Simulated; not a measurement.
# What PBE and HSE06 cost for Mo18S35F

The system is a supercell of composition Mo18S35F. A run at the HSE06 level (54 atoms, 1×1×1 shifted k mesh) finished in 74 s, on one NVIDIA H100 GPU and 2 threads of an AMD EPYC 7R13 (Zen 3), building on an earlier run. Every run below took under five minutes.

Cell: 54 atoms, edges of 9.367, 9.367 and 12.083 Å, angles of 90°, 90° and 120°, 17.00 Å³ per atom. Single points with forces, run with an electronic-structure code. Settings: a 1×1×1 shifted k mesh; spin-polarised; total moment held. Hardware for each run: one NVIDIA H100 GPU and 2 threads of an AMD EPYC 7R13 (Zen 3).

| Method | Basis | Gap (eV) | Largest force (eV/Å) | Net moment (μB) | Wall time | Notes |
| --- | --- | --- | --- | --- | --- | --- |
| PBE | PAW (an earlier set), 550 eV | 0.38 | 0.024 | 1.00 | 3.2 s |  |
| r²SCAN | PAW (an earlier set), 500 eV | 0.65 | 0.291 | 1.00 | 6.5 s |  |
| HSE06 | PAW (an earlier set), 420 eV | 1.34 | 0.628 | 1.00 | 74 s | started from an earlier run; also populations, field gradients and analysis of states |

No ratio to PBE is drawn for r²SCAN or HSE06, since the runs differ in settings.

Times are wall-clock times, each measured once on a shared host, where other jobs can slow it. Other jobs may have used the GPU too. The program was a development build of December 2026, and later builds may differ in speed. With spin, its times can include a search for a lower state. Gaps lie between the cell's highest filled and lowest empty level on the k mesh. The 1×1×1 mesh is coarse, and a denser one would cost more. The results hold for the settings shown, and need not be converged.
